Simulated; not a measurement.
# LiAlSi2H5 at 6 levels of theory: results, times and hardware

LiAlSi2H5 has 9 atoms, and is taken here with a charge of +1 and with spin multiplicity 1. A run at the CCSD(T)/def2-TZVPP level (215 basis functions) needed 50 s, on 2 threads of an Arm Neoverse V2. Every run below took under a minute.

Neighbour distances include: Al–Si 2.28 to 2.52 Å, Li–Si 2.56 Å, Si–H 1.48 to 1.63 Å, Al–H 1.87 Å. Single points, computed with an electronic-structure code. Settings: def2-TZVPP (215 functions). Hardware for each run: 2 threads of an Arm Neoverse V2.
- PBE-D4: 3.0 s; energy −831.24234 hartree
- r²SCAN-D4: 7.0 s; energy −831.61091 hartree
- B3LYP-D4: 4.3 s; energy −831.78194 hartree
- PBE0-D4: 4.2 s; energy −831.32225 hartree, HOMO–LUMO gap 4.00 eV
- ωB97M-V: 14 s; energy −831.61322 hartree
- CCSD(T) (15 frozen orbitals): 50 s; energy −830.34340 hartree, correlation energy −0.43945 hartree

On like hardware and at like settings, r²SCAN-D4 took about 2.4 times as long as PBE-D4, ωB97M-V about 4.7 times and CCSD(T) about 17 times.

The CCSD(T) run was launched with `dft run in.yaml --threads 2 --pin off --events-out ev --progress --plain --max-ram 4352MiB`.

Times are wall-clock times, each measured once on a shared host, where other jobs can slow it. The times of the program are those of a development build of December 2026. Unless noted, its times include a search for a lower state from other starts. Results belong to these settings; their convergence is not shown here.
